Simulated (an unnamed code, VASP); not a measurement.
LaHf3Si4O15: results and run times by method

The system is a supercell of composition LaHf3Si4O15 with a charge of +1 per cell. A run at the HSE06 level (23 atoms, 1×1×1 shifted k mesh) needed 8.6 s in the unnamed code, on one NVIDIA H100 GPU and 2 threads of an AMD EPYC 7R13 (Zen 3), building on an earlier run.

Cell: 23 atoms, edges of 6.647, 6.647 and 6.015 Å, angles of 90°, 11.55 Å³ per atom. Single points with forces, computed with the unnamed code. Settings: a 1×1×1 shifted k mesh; no spin polarisation. Each one ran with one NVIDIA H100 GPU and 2 threads of an AMD EPYC 7R13 (Zen 3).

Method  Basis                         Gap (eV)  Largest force (eV/Å)  Wall time  Notes
PBE     PAW (an earlier set), 550 eV  3.89      0.029                 2.1 s
r²SCAN  PAW (an earlier set), 500 eV  4.32      0.474                 3.6 s
HSE06   PAW (an earlier set), 420 eV  5.54      0.531                 8.6 s      started from an earlier run; also populations and analysis of states

No ratio to PBE is drawn for r²SCAN or HSE06, since the runs differ in settings.

The cell is the same as above. Single points with forces and stress, computed with VASP 6.6.1. Settings: no spin polarisation.

Method  Basis                           k mesh         Largest force (eV/Å)  Hardware                                                 Notes
PBE     PAW (Hf_pv, La, O, Si), 520 eV  1×1×1          0.737                 1 MPI rank, Intel Xeon Platinum 8481C (Sapphire Rapids)
r²SCAN  PAW (Hf_pv, La, O, Si), 580 eV  1×1×1 shifted  0.384                 1 MPI rank, AMD EPYC (Zen 5)                             symmetry off; also fields on a grid
HSE06   PAW (Hf_pv, La, O, Si), 520 eV  1×1×1 shifted  0.410                 1 MPI rank, AMD EPYC (Zen 5)                             PRECFOCK = Fast; symmetry off

Each step of the HSE06 (VASP) run was launched with:
    mpirun -np 1 vasp_std > vasp.out

Each time is the wall time of a single run on a shared host, where other jobs can slow it. Other jobs may have used the GPU too. The unnamed code was a development build of December 2026, and later builds may differ in speed. Gaps lie between the cell's highest filled and lowest empty level on the k mesh. The 1×1×1 mesh is coarse, and a denser one would cost more. Results belong to these settings; their convergence is not shown here.
